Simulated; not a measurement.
# Timings for CH5FO3Si: PBE, CCSD(T) and more

CH5FO3Si (SMILES O[SiH2]OC(O)F) has 11 atoms, and is taken here as neutral and with spin multiplicity 1. A run at the CCSD(T)/def2-TZVPP level (267 basis functions) took 5.9 min, on 4 threads of an Arm Neoverse V1. Every run below took under ten minutes.

Neighbour distances include: Si–O 1.63 to 1.66 Å, C–F 1.40 Å, C–O 1.35 to 1.37 Å, Si–H 1.47 to 1.48 Å. Single points, computed with an electronic-structure code. Hardware for each run: 4 threads of an Arm Neoverse V1.

| Method | Basis | Energy (hartree) | Correlation energy (hartree) | HOMO–LUMO gap (eV) | Dipole (D) | Wall time | Notes |
| --- | --- | --- | --- | --- | --- | --- | --- |
| PBE-D4 | def2-TZVPP (267 functions) | −655.86724 | – | 6.94 | 0.77 | 2.9 s | also forces |
| r²SCAN-D4 | def2-TZVPP (267 functions) | −656.20053 | – | 7.86 | 0.79 | 6.0 s | also forces |
| B3LYP-D4 | def2-TZVPP (267 functions) | −656.43115 | – | 8.84 | 0.82 | 5.5 s | also forces |
| PBE0-D4 | def2-TZVPP (267 functions) | −655.89803 | – | 9.34 | – | 3.6 s |  |
| ωB97X-V | def2-TZVPP (267 functions) | −656.23098 | – | 13.79 | – | 9.0 s |  |
| B2PLYP | def2-TZVPP (267 functions) | −656.04740 | – | – | – | 7.0 s | 10 frozen orbitals |
| MP2 | def2-QZVPP (505 functions) | −655.40079 | −1.35002 | – | – | 28 s | 10 frozen orbitals |
| CCSD(T) | def2-TZVPP (267 functions) | −655.33950 | −1.31507 | – | – | 5.9 min | 10 frozen orbitals |

With matching settings and hardware, r²SCAN-D4/def2-TZVPP took about 2.1 times as long as PBE-D4/def2-TZVPP, and B3LYP-D4/def2-TZVPP about 1.9 times. No ratio to PBE-D4/def2-TZVPP is drawn for the other higher levels, since the runs differ in settings.

The CCSD(T)/def2-TZVPP run was launched with `dft run in.yaml --threads 4 --pin off --events-out ev --progress --plain --max-ram 10444MiB`.

Each time is the wall time of a single run on a shared host, where other jobs can slow it. The program was a development build of December 2026, and later builds may differ in speed. Unless noted, its times include a search for a lower state from other starts. Results belong to these settings; their convergence is not shown here.
